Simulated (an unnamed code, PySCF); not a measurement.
# The cost of calculations on C2H8OSSi

C2H8OSSi (SMILES CO[SiH2]SC) has 13 atoms, and is taken here as neutral and with spin multiplicity 1. A run at the CCSD(T)/def2-TZVPP level (289 basis functions) finished in 20 s in the unnamed code, on one NVIDIA H100 GPU and 2 threads of an AMD EPYC 7R13 (Zen 3).

Neighbour distances include: Si–S 2.12 Å, Si–O 1.64 Å, C–S 1.82 Å, C–O 1.41 Å. Single points, computed with the unnamed code.

| Method | Basis | Energy (hartree) | Correlation energy (hartree) | HOMO–LUMO gap (eV) | Dipole (D) | Wall time | Hardware | Notes |
| --- | --- | --- | --- | --- | --- | --- | --- | --- |
| LDA | def2-TZVPP (289 functions) | −840.23043 | – | 5.23 | – | 9.0 s | 1 × NVIDIA H100 + 2 threads, AMD EPYC 7R13 (Zen 3) |  |
| revPBE-D4 | def2-TZVPP (289 functions) | −843.92234 | – | 5.38 | – | 11 s | 1 × NVIDIA H100 + 2 threads, AMD EPYC 7R13 (Zen 3) |  |
| B97M-V | def2-TZVPP (289 functions) | −843.88228 | – | 5.90 | – | 14 s | 1 × NVIDIA H100 + 2 threads, AMD EPYC 7R13 (Zen 3) |  |
| r²SCAN-D4 | def2-TZVPP (289 functions) | −843.93959 | – | 5.93 | 1.25 | 15 s | 1 × NVIDIA H100 + 2 threads, AMD EPYC 7R13 (Zen 3) | also forces |
| HSE06-D4 | def2-TZVPP (289 functions) | −843.62163 | – | 6.69 | – | 13 s | 1 × NVIDIA H100 + 2 threads, AMD EPYC 7R13 (Zen 3) |  |
| PBE0-D4 | def2-TZVPP (289 functions) | −843.64483 | – | 7.47 | – | 12 s | 1 × NVIDIA H100 + 2 threads, AMD EPYC 7R13 (Zen 3) |  |
| ωB97X-V | def2-TZVPP (289 functions) | −843.92628 | – | – | – | 13 s | 1 × NVIDIA H100 + 2 threads, AMD EPYC 7R13 (Zen 3) |  |
| PBE-QIDH | def2-TZVPP (289 functions) | −843.44753 | – | – | – | 16 s | 1 × NVIDIA H100 + 2 threads, AMD EPYC 7R13 (Zen 3) | 13 frozen orbitals |
| MP2 | cc-pV(Q+d)Z (533 functions) | −842.85331 | −0.95750 | – | – | 18 s | 1 × NVIDIA H100 + 2 threads, AMD EPYC 7R13 (Zen 3) | 13 frozen orbitals |
| RPA@PBE | def2-TZVPP (289 functions) | −843.30882 | −1.50248 | – | – | 15 s | 1 × NVIDIA H100 + 2 threads, AMD EPYC 7R13 (Zen 3) | 13 frozen orbitals |
| CCSD(T) | def2-SVP (118 functions) | −842.22393 | −0.78483 | – | – | 10 s | 2 threads, AMD EPYC 7R13 (Zen 3) | 13 frozen orbitals |
| CCSD(T) | def2-TZVPP (289 functions) | −842.85441 | −0.98412 | – | – | 20 s | 1 × NVIDIA H100 + 2 threads, AMD EPYC 7R13 (Zen 3) | 13 frozen orbitals |

No ratio to LDA/def2-TZVPP is drawn for the higher levels, because of different hardware or settings or a GPU on a shared host.

Another geometry was used too. Neighbour distances include: Si–S 2.15 Å, Si–O 1.61 Å, C–S 1.82 Å, C–O 1.40 Å. NMR calculations with field gradients, computed with PySCF 2.14.0 (with in-house routines). Settings: density fitting. Each run used 1 thread of an Arm Neoverse V2.

| Method | Basis | Mean C shielding (ppm) | Mean H shielding (ppm) | HOMO–LUMO gap (eV) | Notes |
| --- | --- | --- | --- | --- | --- |
| PBE | ANO-RCC-VDZP (118 functions) | 155.8 | 27.98 | 4.51 | also a triplet excitation |
| PBE0 | aug-pcSseg-1 (216 functions) | 155.6 | 28.08 | 6.39 |  |

The CCSD(T)/def2-TZVPP run was launched with `dft run in.yaml --threads 2 --pin off --events-out ev --progress --plain --max-ram 32768MiB --backend cuda --devices 0, --max-vram 18GiB`.

Each time is the wall time of a single run on a host shared with other jobs, which makes it rough. Other jobs may have used the GPU too. The times of the unnamed code are those of a development build of December 2026. Unless noted, its times include a search for a lower state from other starts. The results hold for the settings shown, and need not be converged.
